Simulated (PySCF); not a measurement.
# C5H9NOSi: results and run times by method

C5H9NOSi (SMILES C#CC(=O)NCC[SiH3]) has 17 atoms, and is taken here as neutral and with spin multiplicity 1. An NMR calculation at the B3LYP/def2-SVPD level (239 basis functions) finished in 73 s in PySCF, on 1 thread of an Intel Xeon at 2.7 GHz. Every run below took under five minutes.

Neighbour distances include: Si–C 1.91 Å, C–O 1.21 Å, C–N 1.35 to 1.44 Å, C–C 1.20 to 1.53 Å. NMR calculations, computed with PySCF 2.14.0 (with in-house routines). Settings: density fitting. Each one ran with 1 thread of an Intel Xeon at 2.7 GHz.

| Method | Basis | Mean C shielding (ppm) | Mean H shielding (ppm) | HOMO–LUMO gap (eV) | Wall time | Notes |
| --- | --- | --- | --- | --- | --- | --- |
| B3LYP | def2-SVPD (239 functions) | 122.8 | 28.79 | 6.26 | 73 s |  |
| PBE0 | pcSseg-1 (188 functions) | 112.6 | 28.60 | 6.75 | 65 s | also field gradients |

No ratio is drawn from the two times, since the runs differ in settings.

Times are wall-clock times, each measured once on a shared host, where other jobs can slow it. Results belong to these settings; their convergence is not shown here.
